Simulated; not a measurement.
# C4HFN2S: results and run times by method

C4HFN2S (SMILES N#Cc1cc(F)sn1) has 9 atoms, and is taken here as neutral and with spin multiplicity 1. A run at the r²SCAN-D4/def2-SVP level (121 basis functions) needed 2.4 s, on 2 threads of an Intel Xeon at 2.7 GHz.

Neighbour distances include: N–S 1.62 Å, C–S 1.73 Å, C–F 1.32 Å, C–N 1.14 to 1.32 Å. Single points, run with an electronic-structure code. Hardware for each run: 2 threads of an Intel Xeon at 2.7 GHz.

| Method | Basis | Energy (hartree) | Wall time | Notes |
| --- | --- | --- | --- | --- |
| r²SCAN-D4 | def2-SVP (121 functions) | −759.89688 | 2.4 s | no search from other starts |
| HF | STO-3G (45 functions) | −748.83726 | 0.39 s |  |

No cost ratio is given, since the runs differ in settings.

The r²SCAN-D4/def2-SVP run was launched with `dft run input.yaml --threads 2 --pin off --max-ram 4350MiB --events-out events.jsonl --progress --plain --runs-dir runs`.

Times are wall-clock times, each measured once on a host shared with other jobs, which makes it rough. The program was a development build of December 2026, and later builds may differ in speed. Unless noted, its times include a search for a lower state from other starts. Results belong to these settings; their convergence is not shown here.
